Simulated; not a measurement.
# C7H3N3: results and run times by method

C7H3N3 (SMILES C#Cc1cnc(C#N)cn1) has 13 atoms, and is taken here as neutral and with spin multiplicity 1. A run at the CCSD(T)/def2-SVP level (155 basis functions) finished in 4.2 min, on 2 threads of an AMD EPYC (Zen 3). Every run below took under five minutes.

Neighbour distances: C–N 1.17 to 1.35 Å, C–C 1.22 to 1.44 Å, C–H 1.08 to 1.10 Å. Single points, run with an electronic-structure code. Each run used 2 threads of an AMD EPYC (Zen 3).
- MP2 (def2-TZVPP, 352 functions; 10 frozen orbitals): 77 s; energy −431.86023 hartree, correlation energy −1.63943 hartree
- CCSD(T) (def2-SVP, 155 functions; 10 frozen orbitals): 4.2 min; energy −431.18284 hartree, correlation energy −1.44626 hartree

No ratio is drawn from the two times, since the runs differ in settings.

Another geometry was used too. Neighbour distances: C–N 1.15 to 1.34 Å, C–C 1.20 to 1.42 Å, C–H 1.05 to 1.08 Å. Single point, computed with an electronic-structure code. Settings: def2-SVP (155 functions); no search from other starts. r²SCAN-D4 took 9.3 s on 2 threads of an AMD EPYC (Zen 3). Result: energy −432.12842 hartree, HOMO–LUMO gap 3.24 eV.

The CCSD(T)/def2-SVP run was launched with `dft run input.yaml --threads 2 --pin off --max-ram 5220MiB --events-out events.jsonl --progress --plain --runs-dir runs`.

Each time is the wall time of a single run on a shared host, where other jobs can slow it. The program was a development build of December 2026, and later builds may differ in speed. Unless noted, its times include a search for a lower state from other starts. The results hold for the settings shown, and need not be converged.
